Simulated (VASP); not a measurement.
Timings for HfTiF6: PBE, r²SCAN and more

The system is a crystal of composition HfTiF6. A run at the r²SCAN level (8 atoms, 7×7×7 k mesh) finished in 7.7 min in VASP, with 1 MPI rank on an Intel Xeon Platinum 8488C (Sapphire Rapids). Every run below took under ten minutes.

Cell: 8 atoms, space group Fm-3m, edges of 5.502 Å, angles of 60°, 14.72 Å³ per atom. Single points with forces, stress and fields on a grid, computed with VASP 6.6.1. Settings: plane waves to 520 eV with PAW (F, Hf_pv, Ti_sv); no spin polarisation.

Method  k mesh  Gap (eV)  Pressure (GPa)  Largest force (eV/Å)  Wall time  Hardware
PBE     6×6×6   none      18.1            0.251                 51 s       1 MPI rank, Intel Xeon 6975P-C (Granite Rapids)
PBEsol  5×5×5   none      13.9            0.161                 53 s       1 MPI rank, Intel Xeon Platinum 8488C (Sapphire Rapids)

No ratio is drawn from the two times, since the runs differ in hardware and settings. A busy host probably lengthened the run of PBEsol.

Another cell: 8 atoms, space group Fm-3m, edges of 5.804 Å, angles of 60°, 17.28 Å³ per atom. Single point with forces and stress, run with VASP 6.6.1. Settings: plane waves to 660 eV with PAW (F, Hf_pv, Ti_sv); a 7×7×7 k mesh; no spin polarisation. r²SCAN took 7.7 min with 1 MPI rank on an Intel Xeon Platinum 8488C (Sapphire Rapids). Result: no gap, pressure −1.7 GPa, largest force 0.595 eV/Å.

The forces show that the atoms are well away from equilibrium. The time of r²SCAN includes a first step with PBE, which took 2.3 min.

Each step of the r²SCAN run was launched with:
    mpirun -np 1 vasp_std > vasp.out

Each time is the wall time of a single run on a shared host, where other jobs can slow it. Results belong to these settings; their convergence is not shown here.
